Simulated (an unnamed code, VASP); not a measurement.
Sc2Ga5As at 2 levels of theory: results, times and hardware

The system is a crystal of composition Sc2Ga5As. A run at the r²SCAN level (8 atoms, 8×8×8 k mesh) finished in 89 s in the unnamed code, on 1 thread of an Intel Xeon at 2.7 GHz.

Starting cell: 8 atoms, space group I4/mmm, edges of 5.918 Å, angles of 120.1°, 120.1° and 89.8°, 18.29 Å³ per atom. Relaxation of cell and atoms, run with VASP 6.6.1. Settings: plane waves to 500 eV with PAW (As, Ga_d, Sc_sv); a 4×4×4 k mesh; no spin polarisation; PBE. Result: relaxed volume 17.88 Å³/atom, no gap.

Another cell: 8 atoms, space group I4/mmm, edges of 5.934 Å, angles of 121.8°, 121.8° and 86.8°, 17.93 Å³ per atom. Single point with forces and stress, run with the unnamed code. Settings: plane waves to 500 eV with PAW; an 8×8×8 k mesh; no spin polarisation. r²SCAN took 89 s on 1 thread of an Intel Xeon at 2.7 GHz. Result: no gap, pressure −2.3 GPa.

The r²SCAN run was launched with:
    dft run input.yaml --threads 1 --pin off --max-ram 2560MiB --backend cpu --events-out ev --progress --plain --runs-dir out

Each time is the wall time of a single run on a shared host, where other jobs can slow it. The times of the unnamed code are those of a development build of December 2026. The results hold for the settings shown, and need not be converged.
